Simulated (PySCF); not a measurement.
# C5H5BS at 5 levels of theory: results, times and hardware

C5H5BS (SMILES C#CB(C#C)SC) has 12 atoms, and is taken here as neutral and with spin multiplicity 1. An NMR calculation at the B3LYP/pcSseg-1 level (151 basis functions) finished in 23 s in PySCF, on 1 thread of an Arm Neoverse N1. Every run below took under a minute.

Neighbour distances include: C–S 1.81 Å, B–S 1.79 Å, C–C 1.22 Å, B–C 1.52 Å. NMR calculations, computed with PySCF 2.14.0 (with in-house routines). Settings: pcSseg-1 (151 functions); density fitting. Hardware for each run: 1 thread of an Arm Neoverse N1.
- OPBE: 31 s; mean C shielding 100.4 ppm, mean H shielding 28.19 ppm, HOMO–LUMO gap 3.49 eV
- PBE: 31 s; mean C shielding 92.1 ppm, mean H shielding 28.21 ppm, HOMO–LUMO gap 3.42 eV
- B3LYP: 23 s; mean C shielding 92.6 ppm, mean H shielding 28.44 ppm, HOMO–LUMO gap 4.91 eV
- B97-2: 21 s; mean C shielding 98.7 ppm, mean H shielding 28.41 ppm, HOMO–LUMO gap 5.05 eV
- BHandHLYP: 20 s; mean C shielding 97.6 ppm, mean H shielding 28.46 ppm, HOMO–LUMO gap 7.22 eV

With matching settings and hardware, B3LYP took about 0.74 times as long as PBE. A ratio under one can come from fewer iterations or a quieter host.

Each time is the wall time of a single run on a shared host, where other jobs can slow it. The results hold for the settings shown, and need not be converged.
